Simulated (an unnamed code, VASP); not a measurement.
# LuGaAs2: PBEsol and r²SCAN

The system is a crystal of composition LuGaAs2. A relaxation of cell and atoms at the r²SCAN+rVV10 level (8 atoms, 6×6×6 k mesh) took 84 s in the unnamed code, on 4 threads of an Arm Neoverse V2.

Starting cell: 8 atoms, space group I4/mcm, edges of 5.878 Å, angles of 107.5°, 107.5° and 113.4°, 19.48 Å³ per atom. Relaxation of cell and atoms, run with the unnamed code. Settings: plane waves to 500 eV with PAW; a 6×6×6 k mesh; no spin polarisation. r²SCAN+rVV10 took 84 s on 4 threads of an Arm Neoverse V2. Result: relaxed volume 19.86 Å³/atom, no gap.

The cell is the same as at the start above. Single point with forces and stress, computed with VASP 6.6.1. Settings: plane waves to 600 eV with PAW (As, Ga_d, Lu); a 4×4×4 k mesh; no spin polarisation; PBEsol with 1 MPI rank on an AMD EPYC (Zen 5). Result: no gap, pressure 0.4 GPa, largest force 0.028 eV/Å.

The r²SCAN+rVV10 run was launched with `dft run input.yaml --threads 4 --pin off --max-ram 4608MiB --backend cpu --events-out ev --progress --plain --runs-dir out`.

Times are wall-clock times, each measured once on a host shared with other jobs, which makes it rough. The times of the unnamed code are those of a development build of December 2026. Results belong to these settings; their convergence is not shown here.
